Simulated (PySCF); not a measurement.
# Timings for C3H2ClNSe: ωB97X-D and PBE0

C3H2ClNSe (SMILES Clc1ccn[se]1) has 8 atoms, and is taken here as neutral and with spin multiplicity 1. An NMR calculation at the PBE0/pcSseg-1 level (143 basis functions) needed 28 s in PySCF, on 1 thread of an Intel Xeon Platinum 8259CL (Cascade Lake). Every run below took under a minute.

Neighbour distances include: N–Se 1.78 Å, C–Se 1.87 Å, C–Cl 1.70 Å, C–N 1.30 Å. NMR calculations with field gradients, computed with PySCF 2.14.0 (with in-house routines). Settings: density fitting.

| Method | Basis | Mean C shielding (ppm) | Mean H shielding (ppm) | HOMO–LUMO gap (eV) | Wall time | Hardware |
| --- | --- | --- | --- | --- | --- | --- |
| PBE0 | pcSseg-1 (143 functions) | 28.8 | 23.85 | 6.11 | 28 s | 1 thread, Intel Xeon Platinum 8259CL (Cascade Lake) |
| ωB97X-D | 6-311G** (154 functions) | 32.4 | 24.41 | 9.60 | 23 s | 1 thread, Arm Neoverse V2 |

No ratio is drawn from the two times, since the runs differ in hardware and settings.

Each time is the wall time of a single run on a host shared with other jobs, which makes it rough. The results hold for the settings shown, and need not be converged.
